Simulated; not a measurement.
# How long does CCSD(T) take for LiNH?

LiNH has 3 atoms, and is taken here as neutral and with spin multiplicity 6, which need not be its ground state. A run at the CCSD(T)/def2-QZVPP level (122 basis functions) needed 7.5 s, on 4 threads of an Arm Neoverse V1.

Neighbour distances: Li–N 2.11 Å, N–H 1.04 Å. Single points, run with an electronic-structure code. Settings: def2-QZVPP (122 functions); unrestricted.

| Method | Energy (hartree) | Correlation energy (hartree) | Wall time | Hardware | Notes |
| --- | --- | --- | --- | --- | --- |
| BLYP | −62.34278 | – | 6.5 s | 1 thread, Arm Neoverse V1 |  |
| PBE | −62.27519 | – | 4.8 s | 1 thread, Arm Neoverse V1 |  |
| B97M-V | −62.38447 | – | 18 s | 1 thread, Arm Neoverse V1 |  |
| r²SCAN | −62.34178 | – | 9.5 s | 1 thread, Arm Neoverse V1 |  |
| HF | −62.09281 | – | 1.2 s | 1 thread, Arm Neoverse V1 |  |
| B3LYP | −62.37089 | – | 5.0 s | 1 thread, Arm Neoverse V1 |  |
| PBE0 | −62.28842 | – | 4.8 s | 1 thread, Arm Neoverse V1 |  |
| ωB97M-V | −62.32950 | – | 9.0 s | 1 thread, Arm Neoverse V1 |  |
| B2PLYP | −62.30792 | – | 3.7 s | 1 thread, Arm Neoverse V1 | 2 frozen orbitals |
| CCSD(T) | −62.22461 | −0.13180 | 7.5 s | 4 threads, Arm Neoverse V1 | 2 frozen orbitals |

No ratio to PBE is drawn for the higher levels, because of different hardware or searches for a lower state.

The CCSD(T) run was launched with `dft run in.yaml --threads 4 --pin off --events-out ev --progress --plain --max-ram 9574MiB`.

Times are wall-clock times, each measured once on a host shared with other jobs, which makes it rough. The program was a development build of December 2026, and later builds may differ in speed. Unless noted, its times include a search for a lower state from other starts. Results belong to these settings; their convergence is not shown here.
